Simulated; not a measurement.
ScH2 at 2 levels of theory: results, times and hardware

The system is a crystal of composition ScH2. A relaxation of cell and atoms at the r²SCAN level (3 atoms, 16×16×16 k mesh) finished in 20 s, on 1 thread of an Arm Neoverse V2. Every run below took under a minute.

Starting cell: 3 atoms, space group Fm-3m, edges of 3.372 Å, angles of 60°, 9.03 Å³ per atom. Relaxations of cell and atoms, run with an electronic-structure code. Settings: a 16×16×16 k mesh; no spin polarisation.

Method  Basis        Relaxed volume (Å³/atom)  Gap (eV)  Wall time  Hardware                                        Notes
PBE     PAW, 420 eV  9.08                      none      12 s       1 thread, Intel Xeon Platinum 8375C (Ice Lake)  also fields on a grid
r²SCAN  PAW, 500 eV  9.00                      none      20 s       1 thread, Arm Neoverse V2

No ratio is drawn from the two times, since the runs differ in hardware and settings.

The r²SCAN run was launched with:
    dft run input.yaml --threads 1 --pin off --max-ram 2560MiB --backend cpu --events-out ev --progress --plain --runs-dir out

Times are wall-clock times, each measured once on a host shared with other jobs, which makes it rough. The program was a development build of December 2026, and later builds may differ in speed. The results hold for the settings shown, and need not be converged.
